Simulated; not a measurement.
# Timings for FePSe3: LDA, r²SCAN and more

The system is a crystal of composition FePSe3. A relaxation of cell and atoms at the r²SCAN-D3(BJ) level (10 atoms, 6×6×6 k mesh) finished in 67 s, on 8 threads of an AMD EPYC 7R43 (Zen 3).

Starting cell: 10 atoms, space group R-3, edges of 7.525 Å, angles of 49.2°, 22.40 Å³ per atom. Relaxations of cell and atoms, run with an electronic-structure code. Settings: a 6×6×6 k mesh; no spin polarisation.
- LDA (plane waves to 420 eV with PAW): 4.4 min on 4 threads of an Intel Xeon at 2.5 GHz (Skylake/Cascade Lake); relaxed volume 17.80 Å³/atom, no gap
- PBEsol (plane waves to 420 eV with PAW): 3.8 min on 4 threads of an Intel Xeon at 2.5 GHz (Skylake/Cascade Lake); relaxed volume 18.93 Å³/atom, no gap
- r²SCAN-D3(BJ) (plane waves to 500 eV with PAW): 67 s on 8 threads of an AMD EPYC 7R43 (Zen 3); relaxed volume 19.87 Å³/atom, gap 0.60 eV

No ratio to LDA is drawn for r²SCAN-D3(BJ), since the runs differ in hardware and settings.

The r²SCAN-D3(BJ) run was launched with `dft run input.yaml --threads 8 --pin off --max-ram 22528MiB --backend cpu --events-out ev --progress --plain --runs-dir out`.

Each time is the wall time of a single run on a host shared with other jobs, which makes it rough. The program was a development build of December 2026, and later builds may differ in speed. Gaps are read on the k mesh, which can miss the band edges. The results hold for the settings shown, and need not be converged.
